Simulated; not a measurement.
# What LDA and CCSD(T) cost for C5H4FLi

C5H4FLi (SMILES F[C]12[CH]3[CH]4[CH]5[CH]1[Li]4532) has 11 atoms, and is taken here as neutral and with spin multiplicity 1. A run at the CCSD(T)/def2-TZVPP level (261 basis functions) took 55 s, on 4 threads of an Intel Xeon 6975P-C (Granite Rapids). Every run below took under a minute.

Neighbour distances: C–F 1.34 Å, C–C 1.40 to 1.42 Å, Li–C 2.07 to 2.12 Å, C–H 1.08 Å. Single points, run with an electronic-structure code. Hardware for each run: 4 threads of an Intel Xeon 6975P-C (Granite Rapids).

| Method | Basis | Energy (hartree) | Correlation energy (hartree) | HOMO–LUMO gap (eV) | Dipole (D) | Wall time | Notes |
| --- | --- | --- | --- | --- | --- | --- | --- |
| LDA | def2-TZVPP (261 functions) | −297.89342 | – | 3.78 | – | 0.80 s |  |
| PBEsol-D3(BJ)-ATM | def2-TZVPP (261 functions) | −298.89316 | – | – | – | 1.2 s |  |
| B97M-V | def2-TZVPP (261 functions) | −300.42791 | – | 3.78 | – | 4.2 s |  |
| r²SCAN-D4 | def2-TZVPP (261 functions) | −300.27220 | – | 4.27 | 4.33 | 2.4 s | also forces |
| HSE06-D4 | def2-TZVPP (261 functions) | −300.07539 | – | 4.45 | – | 1.9 s |  |
| LC-ωPBE | def2-TZVPP (261 functions) | −300.22198 | – | 8.94 | – | 1.6 s |  |
| PBE0-D4 | def2-TZVPP (261 functions) | −300.09167 | – | 5.14 | – | 1.6 s |  |
| PBE-QIDH | def2-TZVPP (261 functions) | −300.04367 | – | – | – | 3.5 s | 6 frozen orbitals |
| MP2 | def2-QZVPP (497 functions) | −299.85135 | −1.16820 | – | – | 14 s | 6 frozen orbitals |
| RPA@PBE | def2-TZVPP (261 functions) | −300.31952 | −1.70496 | – | – | 3.8 s | 6 frozen orbitals |
| CCSD(T) | def2-TZVPP (261 functions) | −299.83020 | −1.16001 | – | – | 55 s | 6 frozen orbitals |

At the same numerical settings on the same kind of machine, PBE-QIDH/def2-TZVPP took about 2.9 times as long as PBEsol-D3(BJ)-ATM/def2-TZVPP, RPA@PBE/def2-TZVPP about 3.1 times and CCSD(T)/def2-TZVPP about 46 times. No ratio to PBEsol-D3(BJ)-ATM/def2-TZVPP is drawn for r²SCAN-D4/def2-TZVPP or MP2/def2-QZVPP, since the runs differ in settings.

The CCSD(T)/def2-TZVPP run was launched with `dft run in.yaml --threads 4 --pin off --events-out ev --progress --plain --max-ram 10444MiB`.

Each time is the wall time of a single run on a shared host, where other jobs can slow it. The program was a development build of December 2026, and later builds may differ in speed. Unless noted, its times include a search for a lower state from other starts. Results belong to these settings; their convergence is not shown here.
